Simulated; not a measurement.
CH3FInNS at 11 levels of theory: results, times and hardware

CH3FInNS (SMILES C=[N][In]([F])[SH]) has 8 atoms, and is taken here as neutral and with spin multiplicity 1. A run at the CCSD(T)/def2-TZVPP level (227 basis functions) took 3.1 min, on 4 threads of an Arm Neoverse V1. Every run below took under five minutes.

Neighbour distances include: In–S 2.35 Å, In–F 1.96 Å, In–N 2.06 Å, C–N 1.26 Å. Single points, computed with an electronic-structure code. Settings: core potential. Each one ran with 4 threads of an Arm Neoverse V1.

Method     Basis                       Energy (hartree)  Correlation energy (hartree)  HOMO–LUMO gap (eV)  Dipole (D)  Wall time  Notes
LDA        def2-TZVPP (227 functions)  −779.83328        –                             3.09                –           1.2 s
revPBE-D4  def2-TZVPP (227 functions)  −782.90394        –                             3.28                –           2.0 s
B97M-V     def2-TZVPP (227 functions)  −782.82387        –                             3.62                –           9.5 s
r²SCAN-D4  def2-TZVPP (227 functions)  −782.91953        –                             3.65                2.24        5.0 s      also forces
HSE06-D4   def2-TZVPP (227 functions)  −782.60717        –                             4.56                –           3.1 s
LC-ωPBE    def2-TZVPP (227 functions)  −782.75960        –                             10.15               –           2.6 s
PBE0-D4    def2-TZVPP (227 functions)  −782.62484        –                             5.32                –           2.9 s
PBE-QIDH   def2-TZVPP (227 functions)  −782.30177        –                             –                   –           6.5 s      12 frozen orbitals
MP2        def2-QZVPP (413 functions)  −781.72177        −1.32087                      –                   –           18 s       12 frozen orbitals
RPA@PBE    def2-TZVPP (227 functions)  −781.93910        −1.63933                      –                   –           6.0 s      12 frozen orbitals
CCSD(T)    def2-TZVPP (227 functions)  −781.50835        −1.12947                      –                   –           3.1 min    12 frozen orbitals

At the same numerical settings on the same kind of machine, PBE-QIDH/def2-TZVPP took about 5.2 times as long as LDA/def2-TZVPP, RPA@PBE/def2-TZVPP about 4.8 times and CCSD(T)/def2-TZVPP about 150 times. No ratio to LDA/def2-TZVPP is drawn for r²SCAN-D4/def2-TZVPP or MP2/def2-QZVPP, since the runs differ in settings.

The CCSD(T)/def2-TZVPP run was launched with:
    dft run in.yaml --threads 4 --pin off --events-out ev --progress --plain --max-ram 10444MiB

Times are wall-clock times, each measured once on a shared host, where other jobs can slow it. The times of the program are those of a development build of December 2026. Unless noted, its times include a search for a lower state from other starts. The results hold for the settings shown, and need not be converged.
